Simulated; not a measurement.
# C2H10B2Si: results and run times by method

C2H10B2Si (SMILES CBCB[SiH3]) has 15 atoms, and is taken here as neutral and with spin multiplicity 1. A run at the r²SCAN-D4/def2-SVP level (124 basis functions) took 4.5 s, on 2 threads of an Intel Xeon at 2.5 GHz (Skylake/Cascade Lake). Every run below took under ten seconds.

Neighbour distances include: B–Si 1.96 Å, B–C 1.57 to 1.58 Å, Si–H 1.47 Å, C–H 1.09 Å. Single points, computed with an electronic-structure code. Hardware for each run: 2 threads of an Intel Xeon at 2.5 GHz (Skylake/Cascade Lake).

| Method | Basis | Energy (hartree) | Wall time | Notes |
| --- | --- | --- | --- | --- |
| r²SCAN-D4 | def2-SVP (124 functions) | −421.07860 | 4.5 s | no search from other starts |
| HF | STO-3G (39 functions) | −414.98255 | 0.97 s |  |

No ratio is drawn from the two times, since the runs differ in settings.

The r²SCAN-D4/def2-SVP run was launched with `dft run input.yaml --threads 2 --pin off --max-ram 4350MiB --events-out events.jsonl --progress --plain --runs-dir runs`.

Times are wall-clock times, each measured once on a host shared with other jobs, which makes it rough. The times of the program are those of a development build of December 2026. Unless noted, its times include a search for a lower state from other starts. Results belong to these settings; their convergence is not shown here.
